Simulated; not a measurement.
# Timings for SiTe2: PBE, CCSD(T) and more

SiTe2 has 3 atoms, and is taken here with a charge of +1 and with spin multiplicity 2. A run at the CCSD(T)/def2-TZVPP level (142 basis functions) finished in 14 s, on 4 threads of an AMD EPYC 9R45 (Zen 5), building on an earlier run. Every run below took under a minute.

Neighbour distances: Si–Te 2.30 Å. Single points, computed with an electronic-structure code. Settings: unrestricted; no search from other starts; core potential; started from an earlier run. Each run used 4 threads of an AMD EPYC 9R45 (Zen 5).
- PBE-D4 (def2-TZVP, 137 functions; also forces): 4.3 s; energy −825.14416 hartree
- r²SCAN-D4 (def2-TZVP, 137 functions): 6.0 s; energy −825.47466 hartree
- PBE0-D4 (def2-TZVP, 137 functions): 2.5 s; energy −825.19058 hartree
- r²SCANh-D4 (def2-TZVP, 137 functions): 4.4 s; energy −825.44700 hartree
- PBE-QIDH (def2-TZVP, 137 functions; 13 frozen orbitals): 3.5 s; energy −824.75950 hartree
- CCSD(T) (def2-TZVPP, 142 functions; 13 frozen orbitals): 14 s; energy −823.67496 hartree, correlation energy −0.96628 hartree

No ratio to PBE-D4/def2-TZVP is drawn for the higher levels, since the runs differ in settings. ⟨S²⟩ of the unrestricted determinant reaches 1.21, against 0.75 for a pure spin state.

The CCSD(T)/def2-TZVPP run was launched with `dft run in.yaml --threads 4 --pin off --events-out ev --progress --plain --max-ram 3916MiB`.

Each time is the wall time of a single run on a shared host, where other jobs can slow it. The times of the program are those of a development build of December 2026. The results hold for the settings shown, and need not be converged.
